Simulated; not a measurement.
# Timings for SiN2H: PBE, CCSDT(Q) and more

SiN2H has 4 atoms, and is taken here with a charge of +1 and with spin multiplicity 3, which need not be its ground state. A run at the CCSDT(Q)/cc-pVDZ level (51 basis functions) took 2.4 min, on 1 thread of an Arm Neoverse V2. Every run below took under five minutes.

Neighbour distances: Si–N 1.60 Å, N–N 1.25 Å, N–H 1.03 Å. Single points, run with an electronic-structure code.

| Method | Basis | Energy (hartree) | Correlation energy (hartree) | Wall time | Hardware | Notes |
| --- | --- | --- | --- | --- | --- | --- |
| PBE | cc-pVDZ (51 functions) | −398.93220 | – | 1.1 s | 1 thread, Arm Neoverse V2 | unrestricted |
| r²SCAN | cc-pVDZ (51 functions) | −399.11020 | – | 3.8 s | 1 thread, Arm Neoverse V2 | unrestricted; also forces |
| HF | cc-pVDZ (51 functions) | −398.05003 | – | 0.87 s | 1 thread, Arm Neoverse V2 | unrestricted |
| B3LYP | cc-pVDZ (51 functions) | −399.21363 | – | 1.6 s | 1 thread, Arm Neoverse V2 | unrestricted |
| BHLYP | cc-pVDZ (51 functions) | −399.13167 | – | 1.7 s | 1 thread, Arm Neoverse V2 | unrestricted |
| r²SCAN0 | cc-pVDZ (51 functions) | −399.08308 | – | 4.2 s | 1 thread, Arm Neoverse V2 | unrestricted |
| B2PLYP | cc-pVDZ (51 functions) | −398.97041 | – | 2.7 s | 1 thread, Arm Neoverse V2 | 7 frozen orbitals; unrestricted |
| MP2 | cc-pVDZ (51 functions) | −398.40418 | −0.35415 | 1.3 s | 1 thread, Arm Neoverse V2 | 7 frozen orbitals; unrestricted; also forces |
| RPA@PBE | cc-pVDZ (51 functions) | −398.61275 | −0.59928 | 1.9 s | 1 thread, Arm Neoverse V2 | 7 frozen orbitals; unrestricted |
| FIC-NEVPT4(SD)(2,6) | 6-31G (33 functions) | −398.79031 | – | 3.1 s | 1 thread, Arm Neoverse V2 | frozen core; restricted open-shell; scalar-relativistic |
| CCSD(T) | cc-pVDZ (51 functions) | −398.44943 | −0.39940 | 9.5 s | 1 thread, Arm Neoverse V2 | 7 frozen orbitals; unrestricted; also forces |
| CCSD(T) | def2-TZVPP (118 functions) | −398.57910 | −0.48064 | 4.3 s | 1 × NVIDIA H100 + 2 threads, AMD EPYC 7R13 (Zen 3) | 7 frozen orbitals; unrestricted |
| CCSDT(Q) | cc-pVDZ (51 functions) | −398.45273 | −0.40270 | 2.4 min | 1 thread, Arm Neoverse V2 | 7 frozen orbitals; unrestricted |

No ratio to PBE/cc-pVDZ is drawn for the higher levels, because of different hardware or settings or searches for a lower state. CCSDT(Q)/cc-pVDZ lies 3.30 millihartree below CCSD(T)/cc-pVDZ.

The CCSDT(Q)/cc-pVDZ run was launched with `dft run in.yaml --threads 1 --pin off --events-out ev --progress --plain --max-ram 2393MiB`.

Times are wall-clock times, each measured once on a shared host, where other jobs can slow it. Other jobs may have used the GPU too. The program was a development build of December 2026, and later builds may differ in speed. Unless noted, its times include a search for a lower state from other starts. The results hold for the settings shown, and need not be converged.
